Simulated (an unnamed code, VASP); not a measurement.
# How long does HSE06 take for MoPd?

The system is a crystal of composition MoPd. A relaxation of cell and atoms at the HSE06 level (2 atoms, 6×6×3 k mesh) finished in 2.1 min in the unnamed code, on one NVIDIA H100 GPU and 2 threads of an AMD EPYC 7R13 (Zen 3).

Starting cell: 2 atoms, space group P-6m2, edges of 2.794, 2.794 and 4.566 Å, angles of 90°, 90° and 120°, 15.43 Å³ per atom. Relaxations of cell and atoms, computed with the unnamed code. Settings: no spin polarisation.

| Method | Basis | k mesh | Relaxed volume (Å³/atom) | Gap (eV) | Wall time | Hardware | Notes |
| --- | --- | --- | --- | --- | --- | --- | --- |
| PBE | PAW, 420 eV | 11×11×6 | 15.30 | none | 10 s | 2 threads, Arm Neoverse V2 |  |
| r²SCAN | PAW, 500 eV | 6×6×4 | 15.02 | none | 16 s | 1 thread, Arm Neoverse V2 |  |
| HF | PAW, 420 eV | 6×6×3 | 15.41 | none | 4.3 min | 1 × NVIDIA H100 + 2 threads, AMD EPYC 7R13 (Zen 3) |  |
| HSE06 | PAW, 420 eV | 6×6×3 | 14.86 | none | 2.1 min | 1 × NVIDIA H100 + 2 threads, AMD EPYC 7R13 (Zen 3) | also fields on a grid |
| PBE0 | PAW, 420 eV | 6×6×3 | 14.87 | none | 62 s | 2 threads, Arm Neoverse V1 | also fields on a grid |
| PBEsol0 | PAW, 420 eV | 6×6×3 | 14.50 | none | 45 s | 1 × NVIDIA H100 + 2 threads, AMD EPYC 7R13 (Zen 3) |  |

No ratio to PBE is drawn for the higher levels, since the runs differ in hardware and settings.

The cell is the same as at the start above. Single points with forces and stress, run with VASP 6.6.1. Settings: no spin polarisation.

| Method | Basis | k mesh | Gap (eV) | Pressure (GPa) | Hardware | Notes |
| --- | --- | --- | --- | --- | --- | --- |
| PBE | PAW (Mo_sv, Pd), 520 eV | 6×6×2 | none | −2.2 | 1 MPI rank, Intel Xeon Platinum 8488C (Sapphire Rapids) |  |
| r²SCAN | PAW (Mo_sv, Pd), 520 eV | 6×6×4 | none | −5.0 | 1 MPI rank, AMD EPYC 7R13 (Zen 3) |  |
| HF | PAW (Mo_sv, Pd), 400 eV | 6×6×3 | none | −1.7 | 1 MPI rank, AMD EPYC 7R13 (Zen 3) |  |
| HSE06 | PAW (Mo_sv, Pd), 400 eV | 6×6×3 | none | −8.8 | 1 MPI rank, Intel Xeon Platinum 8375C (Ice Lake) | also fields on a grid |

Each step of the HSE06 (VASP) run was launched with `mpirun -np 1 vasp_std > vasp.out`.

Times are wall-clock times, each measured once on a shared host, where other jobs can slow it. Other jobs may have used the GPU too. The times of the unnamed code are those of a development build of December 2026. The 6×6×2 and 6×6×3 meshes are coarse, and a denser one would cost more. Results belong to these settings; their convergence is not shown here.
